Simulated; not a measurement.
# SrO2: results and run times by method

SrO2 has 3 atoms, and is taken here with a charge of −1 and with spin multiplicity 4, which need not be its ground state. A run at the CCSD(T)/def2-TZVPPD level (120 basis functions) needed 5.5 s, on 4 threads of an Arm Neoverse V2, building on an earlier run. Every run below took under a minute.

Neighbour distances: Sr–O 2.38 Å, O–O 1.32 Å. Single points, computed with an electronic-structure code. Settings: unrestricted. Hardware for each run: 4 threads of an Arm Neoverse V2.

| Method | Basis | Energy (hartree) | Correlation energy (hartree) | Wall time | Notes |
| --- | --- | --- | --- | --- | --- |
| LDA | def2-TZVPD (113 functions) | −179.98774 | – | 1.1 s | no search from other starts; core potential; started from an earlier run |
| PBE-D4 | def2-TZVPD (113 functions) | −181.01041 | – | 2.0 s | no search from other starts; core potential; started from an earlier run |
| r²SCAN-D4 | def2-TZVPD (113 functions) | −181.09597 | – | 4.9 s | no search from other starts; core potential; started from an earlier run |
| HF | STO-3G (32 functions) | −3246.41316 | – | 0.15 s | no search from other starts |
| PBE0-D4 | def2-TZVPD (113 functions) | −180.98959 | – | 8.0 s | core potential; started from an earlier run |
| ωB97M-V | def2-TZVPD (113 functions) | −181.03071 | – | 13 s | no search from other starts; core potential; started from an earlier run |
| B2PLYP | def2-TZVPD (113 functions) | −180.97835 | – | 2.3 s | 2 frozen orbitals; no search from other starts; core potential; started from an earlier run |
| MP2 | def2-TZVPD (113 functions) | −180.69776 | −0.61525 | 0.65 s | 2 frozen orbitals; no search from other starts; core potential; started from an earlier run |
| RPA@PBE | def2-TZVPD (113 functions) | −180.99991 | −0.95963 | 2.0 s | 2 frozen orbitals; no search from other starts; core potential; started from an earlier run |
| CCSD(T) | def2-TZVPPD (120 functions) | −180.78045 | −0.69709 | 5.5 s | 2 frozen orbitals; no search from other starts; core potential; started from an earlier run |

No ratio to PBE-D4/def2-TZVPD is drawn for the higher levels, because of different settings or a start from an earlier run. The highest filled level lies above zero in at least one run, where the extra charge is then held only by the finite basis.

The CCSD(T)/def2-TZVPPD run was launched with `dft run in.yaml --threads 4 --pin off --events-out ev --progress --plain --max-ram 3916MiB`.

Times are wall-clock times, each measured once on a host shared with other jobs, which makes it rough. The program was a development build of December 2026, and later builds may differ in speed. Unless noted, its times include a search for a lower state from other starts. Results belong to these settings; their convergence is not shown here.
